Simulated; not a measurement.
# NaO3Cl: results and run times by method

The system is a crystal of composition NaO3Cl. A run at the r²SCAN level (20 atoms, 3×3×3 k mesh) finished in 27 s, on 8 threads of an Intel Xeon at 2.5 GHz (Skylake/Cascade Lake). Every run below took under five minutes.

Cell: 20 atoms, space group P2_13, edges of 7.240 Å, angles of 90°, 18.98 Å³ per atom. Single points with forces, stress and field gradients, computed with an electronic-structure code. Settings: a 3×3×3 k mesh; no spin polarisation. Each run used 8 threads of an Intel Xeon at 2.5 GHz (Skylake/Cascade Lake).

| Method | Basis | Gap (eV) | Pressure (GPa) | Largest force (eV/Å) | Wall time | Notes |
| --- | --- | --- | --- | --- | --- | --- |
| LDA | PAW (an earlier set), 420 eV | 5.74 | −2.5 | 0.401 | 18 s | also populations |
| PBEsol | PAW with unfrozen cores, 520 eV | 5.84 | −0.1 | 0.042 | 1.7 min |  |
| r²SCAN | PAW (an earlier set), 500 eV | 6.35 | −1.3 | 0.305 | 27 s | also populations and fields on a grid |

No ratio to LDA is drawn for r²SCAN, since the runs differ in settings.

The r²SCAN run was launched with `dft run input.yaml --threads 8 --pin off --max-ram 18432MiB --backend cpu --events-out ev --progress --plain --runs-dir out`.

Times are wall-clock times, each measured once on a shared host, where other jobs can slow it. The times of the program are those of a development build of December 2026. Gaps are read on the k mesh, which can miss the band edges. Results belong to these settings; their convergence is not shown here.
